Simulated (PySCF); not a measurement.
# The cost of calculations on C4H7N2

C4H7N2 (SMILES C[NH+]1C=CN=C1) has 13 atoms, and is taken here with a charge of +1 and with spin multiplicity 1. A run at the PBE0-D3(BJ)/def2-TZVP level (228 basis functions) needed 20 s in PySCF, on 1 thread of an Arm Neoverse N1. Every run below took under a minute.

Neighbour distances: C–N 1.26 to 1.50 Å, C–C 1.34 Å, N–H 1.03 Å, C–H 1.09 to 1.10 Å. Single points, run with PySCF 2.14.0 (with in-house routines). Settings: def2-TZVP (228 functions); density fitting.

| Method | Energy (hartree) | HOMO–LUMO gap (eV) | Wall time | Hardware |
| --- | --- | --- | --- | --- |
| OPBE | −265.81491 | 4.10 | 27 s | 1 thread, Arm Neoverse V1 |
| PBE-D3(BJ) | −265.60315 | 4.04 | 41 s | 1 thread, Arm Neoverse N1 |
| PBE0-D3(BJ) | −265.62067 | 6.17 | 20 s | 1 thread, Arm Neoverse N1 |
| ωB97X-D3(BJ) | −266.03889 | 10.80 | 11 s | 1 thread, Arm Neoverse V1 |

At the same numerical settings on the same kind of machine, PBE0-D3(BJ) took about 0.49 times as long as PBE-D3(BJ). A ratio under one can come from fewer iterations or a quieter host. No ratio to PBE-D3(BJ) is drawn for ωB97X-D3(BJ), since the runs differ in hardware.

Times are wall-clock times, each measured once on a host shared with other jobs, which makes it rough. The results hold for the settings shown, and need not be converged.
